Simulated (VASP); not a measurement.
# HfZrSe2S2 at 2 levels of theory: results, times and hardware

The system is a slab of composition HfZrSe2S2. A run at the HSE06 level (6 atoms, 6×6×1 k mesh) took 25 min in VASP, on one NVIDIA H100 GPU and 1 MPI rank on an AMD EPYC 7R13 (Zen 3).

Cell: 6 atoms, edges of 3.690, 3.690 and 41.100 Å, angles of 90°, 90° and 120°. Single point with forces and stress, run with VASP 6.6.1. Settings: plane waves to 400 eV with PAW (Hf_pv, S, Se, Zr_sv); a 6×6×1 k mesh; no spin polarisation. HSE06 took 25 min on one NVIDIA H100 GPU and 1 MPI rank on an AMD EPYC 7R13 (Zen 3). Result: gap 0.86 eV, largest force 0.402 eV/Å.

The time of HSE06 includes a first step with PBE, which took 34 s.

Another structure of this composition: 6 atoms, edges of 3.691, 3.691 and 41.400 Å, angles of 90°, 90° and 120°. Single point with forces, stress and fields on a grid, run with VASP 6.6.1. Settings: plane waves to 520 eV with PAW (Hf_pv, S, Se, Zr_sv); a 6×6×1 k mesh; no spin polarisation. PBE took 59 s on one NVIDIA H100 GPU and 1 MPI rank on an AMD EPYC 7R13 (Zen 3). Result: gap 0.49 eV, largest force 0.116 eV/Å.

Each step of the HSE06 run was launched with `mpirun -np 1 vasp_std > vasp.out`.

Each time is the wall time of a single run on a host shared with other jobs, which makes it rough. Other jobs may have used the GPU too. Gaps lie between the cell's highest filled and lowest empty level on the k mesh. The results hold for the settings shown, and need not be converged.
